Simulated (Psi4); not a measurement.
# Timings for BPH4F: r²SCAN and PBEh-3c

BPH4F has 7 atoms, and is taken here as neutral and with spin multiplicity 2. A run at the PBEh-3c/def2-mSVP level (56 basis functions) needed 8.1 s in Psi4, on 1 thread of an Intel Xeon at 2.6 GHz (Ice Lake). Every run below took under a minute.

Neighbour distances: B–P 2.04 Å, B–F 1.43 Å, P–H 1.42 to 1.43 Å, B–H 1.23 to 1.24 Å. Single point, computed with Psi4 1.11. Settings: def2-mSVP (56 functions); unrestricted; density fitting. PBEh-3c took 8.1 s on 1 thread of an Intel Xeon at 2.6 GHz (Ice Lake). Result: energy −467.74892 hartree, dipole 4.18 D.

Another geometry was used too. Neighbour distances: B–P 2.05 Å, B–F 1.44 Å, P–H 1.43 to 1.44 Å, B–H 1.23 to 1.24 Å. Single point, run with Psi4 1.11. Settings: 6-311G** (86 functions); unrestricted; density fitting. r²SCAN-D4 took 13 s on 1 thread of an Intel Xeon 6975P-C (Granite Rapids). Result: energy −468.36623 hartree, dipole 3.68 D.

The PBEh-3c/def2-mSVP run was launched with `psi4 -n 1 calc.dat calc.out`.

Each time is the wall time of a single run on a shared host, where other jobs can slow it. Results belong to these settings; their convergence is not shown here.
